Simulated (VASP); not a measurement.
# Be2Se3 at 2 levels of theory: results, times and hardware

The system is a crystal of composition Be2Se3. A run at the r²SCAN level (5 atoms, 10×10×10 k mesh) took 17 min in VASP, with 1 MPI rank on an Intel Xeon (Emerald Rapids).

Cell: 5 atoms, space group Imm2, edges of 5.653 Å, angles of 142.9°, 76.5° and 115.8°, 19.17 Å³ per atom. Single points with forces, stress and fields on a grid, computed with VASP 6.6.1. Settings: a 10×10×10 k mesh; no spin polarisation.
- PBE (plane waves to 520 eV with PAW (Be, Se)): 5.9 min with 1 MPI rank on an Intel Xeon 6975P-C (Granite Rapids); no gap, pressure 0.1 GPa, largest force 0.023 eV/Å
- r²SCAN (plane waves to 660 eV with PAW (Be, Se)): 17 min with 1 MPI rank on an Intel Xeon (Emerald Rapids); no gap, pressure −0.6 GPa, largest force 0.021 eV/Å

No ratio is drawn from the two times, since the runs differ in hardware and settings. The time of r²SCAN includes a first step with PBE, which took 4.1 min. A busy host probably lengthened the run of PBE.

Each step of the r²SCAN run was launched with `mpirun -np 1 vasp_std > vasp.out`.

Times are wall-clock times, each measured once on a shared host, where other jobs can slow it. The results hold for the settings shown, and need not be converged.
